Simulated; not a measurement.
# The cost of calculations on C4H11NOSi

C4H11NOSi (SMILES NC1CC([SiH3])CO1) has 18 atoms, and is taken here as neutral and with spin multiplicity 1. A run at the CCSD(T)/def2-SVP level (157 basis functions) needed 2.0 min, on 2 threads of an Intel Xeon at 2.5 GHz (Skylake/Cascade Lake). Every run below took under five minutes.

Neighbour distances include: Si–C 1.90 Å, C–O 1.42 to 1.45 Å, C–N 1.44 Å, C–C 1.54 Å. Single points, computed with an electronic-structure code. Hardware for each run: 2 threads of an Intel Xeon at 2.5 GHz (Skylake/Cascade Lake).
- MP2 (def2-TZVPP, 382 functions; 11 frozen orbitals): 47 s; energy −577.48227 hartree, correlation energy −1.25755 hartree
- CCSD(T) (def2-SVP, 157 functions; 11 frozen orbitals): 2.0 min; energy −576.92224 hartree, correlation energy −1.12439 hartree

No ratio is drawn from the two times, since the runs differ in settings.

Another geometry was used too. Neighbour distances include: Si–C 1.90 Å, C–O 1.42 to 1.43 Å, C–N 1.44 Å, C–C 1.53 to 1.54 Å. Single point, computed with an electronic-structure code. Settings: def2-SVP (157 functions); no search from other starts. r²SCAN-D4 took 7.5 s on 2 threads of an Intel Xeon at 2.5 GHz (Skylake/Cascade Lake). Result: energy −578.00221 hartree, HOMO–LUMO gap 6.00 eV.

The CCSD(T)/def2-SVP run was launched with `dft run input.yaml --threads 2 --pin off --max-ram 5220MiB --events-out events.jsonl --progress --plain --runs-dir runs`.

Times are wall-clock times, each measured once on a shared host, where other jobs can slow it. The program was a development build of December 2026, and later builds may differ in speed. Unless noted, its times include a search for a lower state from other starts. Results belong to these settings; their convergence is not shown here.
